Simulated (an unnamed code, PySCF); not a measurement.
# Timings for Si2H5OCl: PBE, CCSD(T) and more

Si2H5OCl (SMILES O[SiH2][SiH2]Cl) has 9 atoms, and is taken here as neutral and with spin multiplicity 1. A run at the CCSD(T)/def2-QZVPP level (417 basis functions) took 24 s in the unnamed code, on one NVIDIA H100 GPU and 2 threads of an AMD EPYC 7R13 (Zen 3).

Neighbour distances include: Si–Cl 2.06 Å, Si–Si 2.34 Å, Si–O 1.65 Å, Si–H 1.48 to 1.49 Å. Single points, run with the unnamed code.

| Method | Basis | Energy (hartree) | Correlation energy (hartree) | HOMO–LUMO gap (eV) | Dipole (D) | Wall time | Hardware | Notes |
| --- | --- | --- | --- | --- | --- | --- | --- | --- |
| PBE-D4 | def2-TZVPP (227 functions) | −1116.99935 | – | 5.25 | 2.12 | 2.8 s | 2 threads, AMD EPYC 7R13 (Zen 3) | also forces |
| r²SCAN-D4 | def2-TZVPP (227 functions) | −1117.44989 | – | 5.87 | 2.20 | 5.5 s | 2 threads, AMD EPYC 7R13 (Zen 3) | also forces |
| B3LYP-D4 | def2-TZVPP (227 functions) | −1117.64332 | – | 6.92 | 2.24 | 6.5 s | 2 threads, AMD EPYC 7R13 (Zen 3) | also forces |
| PBE0-D4 | def2-TZVPP (227 functions) | −1117.09735 | – | 7.32 | – | 3.8 s | 2 threads, AMD EPYC 7R13 (Zen 3) |  |
| ωB97M-V | def2-TZVPP (227 functions) | −1117.47144 | – | 11.11 | 2.25 | 13 s | 2 threads, AMD EPYC 7R13 (Zen 3) | also forces |
| B2PLYP | def2-TZVPP (227 functions) | −1117.14729 | – | – | – | 6.5 s | 2 threads, AMD EPYC 7R13 (Zen 3) | 16 frozen orbitals |
| CCSD(T) | def2-TZVPP (227 functions) | −1116.05824 | −0.75490 | – | – | 7.0 s | 1 × NVIDIA H100 + 2 threads, AMD EPYC 7R13 (Zen 3) | 16 frozen orbitals |
| CCSD(T) | def2-QZVPP (417 functions) | −1116.14963 | −0.81142 | – | – | 24 s | 1 × NVIDIA H100 + 2 threads, AMD EPYC 7R13 (Zen 3) | 16 frozen orbitals |

On like hardware and at like settings, r²SCAN-D4/def2-TZVPP took about 2.0 times as long as PBE-D4/def2-TZVPP, and ωB97M-V/def2-TZVPP about 4.4 times. No ratio to PBE-D4/def2-TZVPP is drawn for some of the others, since the runs differ in hardware or settings.

Another geometry was used too. Neighbour distances include: Si–Cl 2.08 Å, Si–Si 2.35 Å, Si–O 1.65 Å, Si–H 1.48 to 1.49 Å. Single points with forces, run with PySCF 2.14.0. Each one ran with 1 thread of an Arm Neoverse V1.

| Method | Basis | Energy (hartree) | Correlation energy (hartree) | HOMO–LUMO gap (eV) | Dipole (D) | Notes |
| --- | --- | --- | --- | --- | --- | --- |
| PBE | aug-cc-pVDZ (149 functions) | −1116.92725 | – | 4.84 | 0.80 |  |
| HF | def2-SVP (93 functions) | −1114.83240 | – | 13.58 | 1.15 |  |
| PBE0 | def2-SVP (93 functions) | −1116.62403 | – | 7.18 | 0.78 |  |
| MP2 | aug-cc-pVDZ (149 functions) | −1115.79713 | −0.55546 | – | – | 16 frozen orbitals |

Neighbour distances at the start include: Si–Cl 2.03 Å, Si–Si 2.30 Å, Si–O 1.63 Å, Si–H 1.46 to 1.47 Å. Geometry optimisation, run with the unnamed code. Settings: def2-TZVP (172 functions). PBE0-D4 took 23 s on one NVIDIA H100 GPU and 2 threads of an AMD EPYC 7R13 (Zen 3). Result: energy −1117.09492 hartree, dipole 2.28 D.

The CCSD(T)/def2-QZVPP run was launched with `dft run in.yaml --threads 2 --pin off --events-out ev --progress --plain --max-ram 32768MiB --backend cuda --devices 0, --max-vram 18GiB`.

Times are wall-clock times, each measured once on a host shared with other jobs, which makes it rough. Other jobs may have used the GPU too. The unnamed code was a development build of December 2026, and later builds may differ in speed. Unless noted, its times include a search for a lower state from other starts. Results belong to these settings; their convergence is not shown here.
